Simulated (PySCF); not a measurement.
# C15H20O2: results and run times by method

C15H20O2 (SMILES CC(C)c1ccc(CC2CCCC(=O)O2)cc1) has 37 atoms, and is taken here as neutral and with spin multiplicity 1. An NMR calculation at the B3LYP/pcSseg-1 level (389 basis functions) needed 5.8 min in PySCF, on 1 thread of an AMD EPYC 9R14 (Zen 4). Every run below took under ten minutes.

Neighbour distances: C–O 1.20 to 1.43 Å, C–C 1.38 to 1.54 Å, C–H 1.08 to 1.10 Å. NMR calculations, computed with PySCF 2.14.0 (with in-house routines). Settings: pcSseg-1 (389 functions); density fitting. Hardware for each run: 1 thread of an AMD EPYC 9R14 (Zen 4).

| Method | Mean C shielding (ppm) | Mean H shielding (ppm) | HOMO–LUMO gap (eV) | Wall time |
| --- | --- | --- | --- | --- |
| PBE | 95.4 | 28.57 | 4.73 | 7.3 min |
| B3LYP | 93.4 | 28.80 | 6.27 | 5.8 min |
| PBE0 | 99.6 | 28.66 | 6.67 | 5.6 min |

No ratio to PBE is drawn for B3LYP or PBE0, because of possibly different loads on the hosts. A busy host probably lengthened the runs of PBE, B3LYP and PBE0.

Times are wall-clock times, each measured once on a host shared with other jobs, which makes it rough. The results hold for the settings shown, and need not be converged.
